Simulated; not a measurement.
# PNH3SeF: results and run times by method

PNH3SeF (SMILES NP[Se]F) has 7 atoms, and is taken here as neutral and with spin multiplicity 1. A run at the r²SCAN-D4/def2-SVP level (93 basis functions) needed 1.8 s, on 2 threads of an Arm Neoverse V1. Every run below took under ten seconds.

Neighbour distances include: P–Se 2.23 Å, Se–F 1.84 Å, P–N 1.72 Å, P–H 1.41 Å. Single points, run with an electronic-structure code. Hardware for each run: 2 threads of an Arm Neoverse V1.

| Method | Basis | Energy (hartree) | Wall time | Notes |
| --- | --- | --- | --- | --- |
| r²SCAN-D4 | def2-SVP (93 functions) | −2898.65622 | 1.8 s | no search from other starts |
| HF | STO-3G (40 functions) | −2863.95501 | 0.20 s |  |

No ratio is drawn from the two times, since the runs differ in settings.

The r²SCAN-D4/def2-SVP run was launched with `dft run input.yaml --threads 2 --pin off --max-ram 4350MiB --events-out events.jsonl --progress --plain --runs-dir runs`.

Times are wall-clock times, each measured once on a shared host, where other jobs can slow it. The times of the program are those of a development build of December 2026. Unless noted, its times include a search for a lower state from other starts. The results hold for the settings shown, and need not be converged.
